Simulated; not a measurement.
# Timings for LiBiO2: PBE, G₀W₀@PBE and more

The system is a crystal of composition LiBiO2. A run at the G₀W₀@PBE level (4 atoms, 4×4×4 k mesh) needed 5.5 min, on 2 threads of an Arm Neoverse V1. Every run below took under ten minutes.

Cell: 4 atoms, space group R-3m, edges of 5.589 Å, angles of 35.9°, 13.43 Å³ per atom. Single points, run with an electronic-structure code. Settings: no spin polarisation.
- PBE (plane waves to 420 eV with PAW; 8×8×8 mesh; also forces, stress and bands on a path): 4.4 s on 2 threads of an Arm Neoverse N1; gap 1.17 eV, pressure 3.2 GPa, largest force 0.233 eV/Å
- r²SCAN (plane waves to 500 eV with PAW; 8×8×8 mesh; also forces, stress and bands on a path): 12 s on 2 threads of an Arm Neoverse N1; gap 1.52 eV, pressure 0.0 GPa, largest force 0.001 eV/Å
- HSE06 (plane waves to 420 eV with PAW; 6×6×6 mesh; also forces, stress and bands on a path): 4.3 min on 2 threads of an Arm Neoverse N1; gap 2.21 eV, pressure −1.2 GPa, largest force 0.236 eV/Å
- G₀W₀@HSE06 (plane waves to 420 eV with PAW; 4×4×4 mesh; 202 empty bands; screening to 140 eV; contour deformation): 3.3 min on 2 threads of an Arm Neoverse V1; gap 2.25 eV
- G₀W₀@LDA (plane waves to 420 eV with PAW; 4×4×4 mesh; 202 empty bands; screening to 140 eV; contour deformation): 88 s on 2 threads of an Arm Neoverse V1; gap 1.84 eV
- G₀W₀@PBE (plane waves to 420 eV with PAW; 4×4×4 mesh; 371 empty bands; screening to 210 eV; contour deformation): 5.5 min on 2 threads of an Arm Neoverse V1; gap 1.89 eV

No ratio to PBE is drawn for the higher levels, since the runs differ in hardware or settings. The 2.25 eV of G₀W₀@HSE06 is a quasiparticle gap; its starting point has 2.09 eV.

The G₀W₀@PBE run was launched with `dft run input.yaml --threads 2 --pin off --max-ram 3686MiB --backend cpu --events-out ev --progress --plain --runs-dir out`.

Each time is the wall time of a single run on a shared host, where other jobs can slow it. The times of the program are those of a development build of December 2026. Gaps are read on the k mesh, which can miss the band edges. Results belong to these settings; their convergence is not shown here.
